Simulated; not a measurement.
# How long does r²SCAN take for GeF2?

The system is a crystal of composition GeF2. A run at the r²SCAN level (9 atoms, 6×6×6 k mesh) needed 53 s, on 1 thread of an Intel Xeon Platinum 8375C (Ice Lake). Every run below took under a minute.

Cell: 9 atoms, space group R3, edges of 6.442 Å, angles of 61.1°, 21.51 Å³ per atom. Single points with forces and stress, computed with an electronic-structure code. Settings: no spin polarisation. Each one ran with 1 thread of an Intel Xeon Platinum 8375C (Ice Lake).

| Method | Basis | k mesh | Gap (eV) | Pressure (GPa) | Largest force (eV/Å) | Wall time |
| --- | --- | --- | --- | --- | --- | --- |
| PBE | PAW, 420 eV | 3×3×3 | 4.27 | 0.0 | 0.004 | 4.5 s |
| r²SCAN | PAW, 500 eV | 6×6×6 | 4.63 | −2.7 | 0.743 | 53 s |

No cost ratio is given, since the runs differ in settings.

The r²SCAN run was launched with `dft run input.yaml --threads 1 --pin off --max-ram 2560MiB --backend cpu --events-out ev --progress --plain --runs-dir out`.

Each time is the wall time of a single run on a host shared with other jobs, which makes it rough. The times of the program are those of a development build of December 2026. Gaps are read on the k mesh, which can miss the band edges. The results hold for the settings shown, and need not be converged.
